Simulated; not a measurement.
# How long does HSE06 take for Ga16N15H?

The system is a supercell of composition Ga16N15H with a charge of +2 per cell. A run at the HSE06 level (32 atoms, 1×1×1 shifted k mesh) took 43 s, on one NVIDIA H100 GPU and 2 threads of an AMD EPYC 7R13 (Zen 3), building on an earlier run. Every run below took under a minute.

Cell: 32 atoms, edges of 6.437, 6.437 and 10.486 Å, angles of 90°, 90° and 120°, 11.76 Å³ per atom. Single points with forces, computed with an electronic-structure code. Settings: a 1×1×1 shifted k mesh; no spin polarisation. Each one ran with one NVIDIA H100 GPU and 2 threads of an AMD EPYC 7R13 (Zen 3).
- PBE (plane waves to 550 eV with PAW): 27 s; gap 2.83 eV, largest force 0.024 eV/Å
- r²SCAN (plane waves to 500 eV with PAW): 36 s; gap 3.20 eV, largest force 0.218 eV/Å
- HSE06 (plane waves to 420 eV with PAW; started from an earlier run; also populations and analysis of states): 43 s; gap 4.09 eV, largest force 0.288 eV/Å

No ratio to PBE is drawn for r²SCAN or HSE06, since the runs differ in settings. At one k point in this cell, the results of HSE06 may be off. A busy host probably lengthened the runs of r²SCAN and HSE06.

Times are wall-clock times, each measured once on a shared host, where other jobs can slow it. Other jobs may have used the GPU too. The program was a development build of December 2026, and later builds may differ in speed. Gaps lie between the cell's highest filled and lowest empty level on the k mesh. The 1×1×1 mesh is coarse, and a denser one would cost more. Results belong to these settings; their convergence is not shown here.
